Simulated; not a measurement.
C9H10O3Ru at 7 levels of theory: results, times and hardware

C9H10O3Ru has 23 atoms, and is taken here as neutral and with spin multiplicity 3, which need not be its ground state. A run at the MP2/def2-SVP level (249 basis functions) took 22 s, on 4 threads of an Arm Neoverse V1, building on an earlier run. Every run below took under a minute.

Neighbour distances: Ru–C 1.89 to 2.71 Å, C–O 1.16 to 1.17 Å, C–C 1.41 to 1.51 Å, C–H 1.10 to 1.12 Å. Single points, run with an electronic-structure code. Settings: unrestricted; no search from other starts. Each one ran with 4 threads of an Arm Neoverse V1.

Method      Basis                     Energy (hartree)  Correlation energy (hartree)  Wall time  Notes
PBE-D4      def2-SVP (249 functions)  −668.54362        –                             11 s       core potential; started from an earlier run
r²SCAN-D4   def2-SVP (249 functions)  −668.89058        –                             25 s       core potential; started from an earlier run
HF          STO-3G (97 functions)     −4961.63663       –                             5.5 s
B3LYP-D4    def2-SVP (249 functions)  −669.20716        –                             16 s       core potential; started from an earlier run
PBE0-D4     def2-SVP (249 functions)  −668.49182        –                             11 s       core potential; started from an earlier run
r²SCAN0-D4  def2-SVP (249 functions)  −668.72914        –                             29 s       core potential; started from an earlier run
MP2         def2-SVP (249 functions)  −667.08129        −2.25191                      22 s       12 frozen orbitals; core potential; started from an earlier run

No ratio to PBE-D4/def2-SVP is drawn for the higher levels, because of a start from an earlier run. ⟨S²⟩ of the unrestricted determinant reaches 2.28, against 2.00 for a pure spin state.

The MP2/def2-SVP run was launched with:
    dft run in.yaml --threads 4 --pin off --events-out ev --progress --plain --max-ram 6963MiB

Each time is the wall time of a single run on a host shared with other jobs, which makes it rough. The times of the program are those of a development build of December 2026. The results hold for the settings shown, and need not be converged.
